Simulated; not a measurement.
# Timings for CH7AlGaNO: LDA, CCSD(T) and more

CH7AlGaNO (SMILES N[CH2][Al]([OH])[GaH2]) has 12 atoms, and is taken here as neutral and with spin multiplicity 1. A run at the CCSD(T)/def2-TZVPP level (281 basis functions) needed 4.2 min, on 4 threads of an AMD EPYC 7B13 (Zen 3). Every run below took under five minutes.

Neighbour distances include: Ga–Al 2.52 Å, Al–O 1.70 Å, Al–C 1.98 Å, C–N 1.48 Å. Single points, computed with an electronic-structure code. Hardware for each run: 4 threads of an AMD EPYC 7B13 (Zen 3).

| Method | Basis | Energy (hartree) | Correlation energy (hartree) | HOMO–LUMO gap (eV) | Dipole (D) | Wall time | Notes |
| --- | --- | --- | --- | --- | --- | --- | --- |
| LDA | def2-TZVPP (281 functions) | −2334.22027 | – | 2.00 | – | 1.7 s |  |
| BLYP-D4 | def2-TZVPP (281 functions) | −2339.72440 | – | 2.12 | – | 2.4 s |  |
| B97M-V | def2-TZVPP (281 functions) | −2339.23028 | – | 2.45 | – | 8.5 s |  |
| r²SCAN-D4 | def2-TZVPP (281 functions) | −2339.55811 | – | 2.52 | 1.66 | 4.7 s | also forces |
| HF | ANO-RCC-VTZP (265 functions) | −2356.03114 | – | – | 1.64 | 11 s | also forces |
| HSE06-D4 | def2-TZVPP (281 functions) | −2339.11629 | – | 3.34 | – | 4.2 s |  |
| PBE0-D4 | def2-TZVPP (281 functions) | −2339.13235 | – | 4.11 | – | 3.9 s |  |
| r²SCAN0-D4 | def2-TZVPP (281 functions) | −2339.50434 | – | 4.37 | – | 5.5 s |  |
| PBE-QIDH | def2-TZVPP (281 functions) | −2338.67495 | – | – | – | 9.5 s | 17 frozen orbitals |
| MP2 | def2-QZVPP (540 functions) | −2337.82515 | −1.23872 | – | – | 28 s | 17 frozen orbitals |
| RPA@PBE | def2-TZVPP (281 functions) | −2337.97488 | −1.52184 | – | – | 7.5 s | 17 frozen orbitals |
| CCSD(T) | def2-TZVPP (281 functions) | −2337.54009 | −1.00969 | – | – | 4.2 min | 17 frozen orbitals |

At the same numerical settings on the same kind of machine, PBE-QIDH/def2-TZVPP took about 5.6 times as long as LDA/def2-TZVPP, RPA@PBE/def2-TZVPP about 4.4 times and CCSD(T)/def2-TZVPP about 150 times. No ratio to LDA/def2-TZVPP is drawn for r²SCAN-D4/def2-TZVPP or MP2/def2-QZVPP, since the runs differ in settings.

The CCSD(T)/def2-TZVPP run was launched with `dft run in.yaml --threads 4 --pin off --events-out ev --progress --plain --max-ram 10444MiB`.

Times are wall-clock times, each measured once on a shared host, where other jobs can slow it. The program was a development build of December 2026, and later builds may differ in speed. Unless noted, its times include a search for a lower state from other starts. Results belong to these settings; their convergence is not shown here.
